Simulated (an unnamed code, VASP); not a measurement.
Ba2NF: results and run times by method

The system is a crystal of composition Ba2NF. A run at the G₀W₀@PBE level (4 atoms, 4×4×4 k mesh) took 4.4 min in the unnamed code, on 2 threads of an Arm Neoverse V2.

Cell: 4 atoms, space group R-3m, edges of 7.032 Å, angles of 33°, 22.93 Å³ per atom. Single points, run with the unnamed code. Settings: no spin polarisation.

Method      Basis        k mesh  Gap (eV)  Pressure (GPa)  Largest force (eV/Å)  Wall time  Hardware                                              Notes
PBE         PAW, 420 eV  8×8×8   1.01      1.1             0.074                 4.8 s      2 threads, Arm Neoverse V2                            also forces, stress and bands on a path
r²SCAN      PAW, 500 eV  6×6×6   1.20      0.0             0.001                 5.0 s      2 threads, Arm Neoverse V2                            also forces and stress
HSE06       PAW, 420 eV  4×4×4   1.91      −0.1            0.224                 32 s       4 threads, Intel Xeon Platinum 8259CL (Cascade Lake)  also forces and stress
HSE06       PAW, 420 eV  6×6×6   1.91      −0.2            0.220                 3.0 min    4 threads, Arm Neoverse V1                            also forces, stress and bands on a path
G₀W₀@HSE06  PAW, 420 eV  4×4×4   2.24      –               –                     8.2 min    2 threads, Arm Neoverse V2                            345 empty bands; screening to 140 eV; contour deformation
G₀W₀@LDA    PAW, 420 eV  4×4×4   1.79      –               –                     4.4 min    2 threads, Arm Neoverse V2                            345 empty bands; screening to 140 eV; contour deformation
G₀W₀@PBE    PAW, 420 eV  4×4×4   1.77      –               –                     4.4 min    2 threads, Arm Neoverse V2                            345 empty bands; screening to 140 eV; contour deformation

No ratio to PBE is drawn for the higher levels, since the runs differ in hardware or settings. The 2.24 eV of G₀W₀@HSE06 is a quasiparticle gap; its starting point has 1.91 eV.

Starting cell: 4 atoms, space group R-3m, edges of 7.067 Å, angles of 33.1°, 23.37 Å³ per atom. Relaxation of cell and atoms, computed with VASP 6.6.1. Settings: plane waves to 600 eV with PAW (Ba_sv, F, N); a 6×6×6 k mesh; no spin polarisation; SCAN. Result: relaxed volume 23.09 Å³/atom, gap 1.20 eV.

The G₀W₀@PBE run was launched with:
    dft run input.yaml --threads 2 --pin off --max-ram 3686MiB --backend cpu --events-out ev --progress --plain --runs-dir out

Times are wall-clock times, each measured once on a shared host, where other jobs can slow it. The times of the unnamed code are those of a development build of December 2026. Gaps are read on the k mesh, which can miss the band edges. The results hold for the settings shown, and need not be converged.
